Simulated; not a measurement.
How long does MP2 take for BNH6SO2?

BNH6SO2 (SMILES NS.OBO) has 11 atoms, and is taken here as neutral and with spin multiplicity 1. A run at the MP2/cc-pVTZ level (238 basis functions) took 19 s, on 1 thread of an Intel Xeon at 2.5 GHz (Skylake/Cascade Lake).

Neighbour distances include: N–S 1.71 Å, B–O 1.35 Å, S–H 1.34 Å, O–H 0.95 to 0.96 Å. No bond of normal length joins BH3O2 and NH3S, which come within 2.04 Å. Single points, run with an electronic-structure code. Settings: cc-pVTZ (238 functions). Each one ran with 1 thread of an Intel Xeon at 2.5 GHz (Skylake/Cascade Lake).

Method          Energy (hartree)  Correlation energy (hartree)  Wall time  Notes
PBE-D3(BJ)-ATM  −631.60564        –                             9.0 s
SVWN5           −628.85304        –                             6.0 s
BHLYP           −631.92459        –                             14 s
MP2             −631.06986        −0.98775                      19 s       9 frozen orbitals

On like hardware and at like settings, BHLYP took about 1.5 times as long as PBE-D3(BJ)-ATM, and MP2 about 2.1 times.

The MP2 run was launched with:
    dft run job.yaml --threads 1 --pin off --max-ram 2610MiB --events-out events.jsonl --progress --plain --runs-dir runs

Each time is the wall time of a single run on a shared host, where other jobs can slow it. The times of the program are those of a development build of December 2026. Unless noted, its times include a search for a lower state from other starts. The results hold for the settings shown, and need not be converged.
